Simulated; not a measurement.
C8Co2O8: results and run times by method

C8Co2O8 has 18 atoms, and is taken here as neutral and with spin multiplicity 1. A run at the CCSD(T)/def2-SVP level (286 basis functions) finished in 33 s, on one NVIDIA H100 GPU and 2 threads of an AMD EPYC 7R13 (Zen 3), building on an earlier run.

Neighbour distances: Co–Co 2.55 Å, Co–C 1.78 Å, C–O 1.15 Å. Single points, run with an electronic-structure code. Settings: no search from other starts; started from an earlier run. Each one ran with one NVIDIA H100 GPU and 2 threads of an AMD EPYC 7R13 (Zen 3).

Method     Basis                      Energy (hartree)  Correlation energy (hartree)  HOMO–LUMO gap (eV)  Wall time  Notes
PBE-D4     def2-SVP (286 functions)   −3670.04041       –                             2.34                2.4 s
r²SCAN-D4  def2-TZVP (586 functions)  −3672.36872       –                             2.51                3.7 s      density fitting
PBE0-D4    def2-SVP (286 functions)   −3669.84188       –                             4.77                2.8 s
MP2        def2-TZVP (586 functions)  −3669.54746       −4.88058                      –                   9.0 s      26 frozen orbitals
CCSD(T)    def2-SVP (286 functions)   −3666.96700       −3.76677                      –                   33 s       26 frozen orbitals

No ratio to PBE-D4/def2-SVP is drawn for the higher levels, because of different settings or a start from an earlier run. The T1 diagnostic reaches 0.054, so coupled cluster is less dependable here than usual.

The CCSD(T)/def2-SVP run was launched with:
    dft run in.yaml --threads 2 --pin off --events-out ev --progress --plain --max-ram 22528MiB --backend cuda --devices 0, --max-vram 18GiB

Each time is the wall time of a single run on a host shared with other jobs, which makes it rough. Other jobs may have used the GPU too. The program was a development build of December 2026, and later builds may differ in speed. Results belong to these settings; their convergence is not shown here.
